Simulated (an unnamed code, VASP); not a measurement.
Timings for In16O23: HSE06

The system is a supercell of composition In16O23. A run at the HSE06 level (39 atoms, 1×1×1 shifted k mesh) took 26 s in the unnamed code, on one NVIDIA H100 GPU and 4 threads of an AMD EPYC 7R13 (Zen 3).

Cell: 39 atoms, edges of 8.800 Å, angles of 109.5°, 13.45 Å³ per atom. Single point with forces, populations and analysis of states, run with the unnamed code. Settings: plane waves to 420 eV with PAW; a 1×1×1 shifted k mesh; no spin polarisation; symmetry off. HSE06 took 26 s on one NVIDIA H100 GPU and 4 threads of an AMD EPYC 7R13 (Zen 3). Result: gap 2.64 eV, largest force 0.122 eV/Å.

Another structure of this composition: 39 atoms, edges of 8.102 Å, angles of 87°, 13.58 Å³ per atom. Single point with forces and stress, computed with VASP 6.6.1. Settings: plane waves to 520 eV with PAW (In_d, O); a 2×2×2 shifted k mesh; no spin polarisation. PBE result: gap 1.37 eV, pressure 0.4 GPa, largest force 0.031 eV/Å.

A busy host probably lengthened the run of PBE.

The HSE06 run was launched with:
    dft run in.yaml --threads 4 --pin off --max-ram 61750MiB --runs-dir r --events-out ev --progress --plain --backend cuda --devices 0, --max-vram 37GiB

Each time is the wall time of a single run on a host shared with other jobs, which makes it rough. Other jobs may have used the GPU too. The times of the unnamed code are those of a development build of December 2026. Gaps lie between the cell's highest filled and lowest empty level on the k mesh. The 1×1×1 mesh is coarse, and a denser one would cost more. The results hold for the settings shown, and need not be converged.
